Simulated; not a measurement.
# CH2FSn at 3 levels of theory: results, times and hardware

CH2FSn (SMILES F[CH]=[SnH-]) has 5 atoms, and is taken here with a charge of −1 and with spin multiplicity 1. A run at the CCSD(T)/def2-SVPD level (91 basis functions) took 11 s, on 1 thread of an Intel Xeon 6975P-C (Granite Rapids).

Neighbour distances: Sn–C 2.07 Å, C–F 1.41 Å, Sn–H 1.81 Å, C–H 1.10 Å. Single points, computed with an electronic-structure code. Settings: core potential. Hardware for each run: 1 thread of an Intel Xeon 6975P-C (Granite Rapids).

| Method | Basis | Energy (hartree) | Correlation energy (hartree) | Wall time | Notes |
| --- | --- | --- | --- | --- | --- |
| MP2 | def2-TZVPPD (167 functions) | −352.57844 | −0.76643 | 7.2 s | 6 frozen orbitals |
| CCSD(T) | def2-SVPD (91 functions) | −352.15555 | −0.51651 | 11 s | 6 frozen orbitals |

No ratio is drawn from the two times, since the runs differ in settings.

Another geometry was used too. Neighbour distances: Sn–C 2.04 Å, C–F 1.43 Å, Sn–H 1.89 Å, C–H 1.09 Å. Single point, computed with an electronic-structure code. Settings: def2-SVPD (91 functions); no search from other starts; core potential. r²SCAN-D4 took 1.7 s on 1 thread of an Intel Xeon 6975P-C (Granite Rapids). Result: energy −353.32911 hartree, HOMO–LUMO gap 2.68 eV.

The highest filled level lies above zero in at least one run, where the extra charge is then held only by the finite basis.

The CCSD(T)/def2-SVPD run was launched with `dft run input.yaml --threads 1 --pin off --max-ram 2610MiB --events-out events.jsonl --progress --plain --runs-dir runs`.

Each time is the wall time of a single run on a host shared with other jobs, which makes it rough. The times of the program are those of a development build of December 2026. Unless noted, its times include a search for a lower state from other starts. The results hold for the settings shown, and need not be converged.
